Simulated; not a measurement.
# How long does CCSD(T) take for CH7InMgSi?

CH7InMgSi has 11 atoms, and is taken here as neutral and with spin multiplicity 1. A run at the CCSD(T)/def2-SVP level (111 basis functions) needed 16 s, on 2 threads of an Arm Neoverse V1. Every run below took under a minute.

Neighbour distances include: Mg–In 3.09 Å, Si–C 1.87 Å, Mg–C 2.11 Å, In–H 2.12 Å. Single points, run with an electronic-structure code. Settings: core potential. Hardware for each run: 2 threads of an Arm Neoverse V1.

| Method | Basis | Energy (hartree) | Correlation energy (hartree) | HOMO–LUMO gap (eV) | Dipole (D) | Wall time | Notes |
| --- | --- | --- | --- | --- | --- | --- | --- |
| PBE0 | def2-TZVPD (234 functions) | −721.75826 | – | 4.18 | 3.39 | 11 s | also forces |
| MP2 | def2-TZVPP (253 functions) | −720.52214 | −0.80575 | – | – | 7.5 s | 11 frozen orbitals |
| CCSD(T) | def2-SVP (111 functions) | −719.94326 | −0.45381 | – | – | 16 s | 11 frozen orbitals |

No ratio to PBE0/def2-TZVPD is drawn for MP2/def2-TZVPP or CCSD(T)/def2-SVP, since the runs differ in settings.

The CCSD(T)/def2-SVP run was launched with `dft run input.yaml --threads 2 --pin off --max-ram 4350MiB --events-out events.jsonl --progress --plain --runs-dir runs`.

Each time is the wall time of a single run on a shared host, where other jobs can slow it. The program was a development build of December 2026, and later builds may differ in speed. Unless noted, its times include a search for a lower state from other starts. The results hold for the settings shown, and need not be converged.
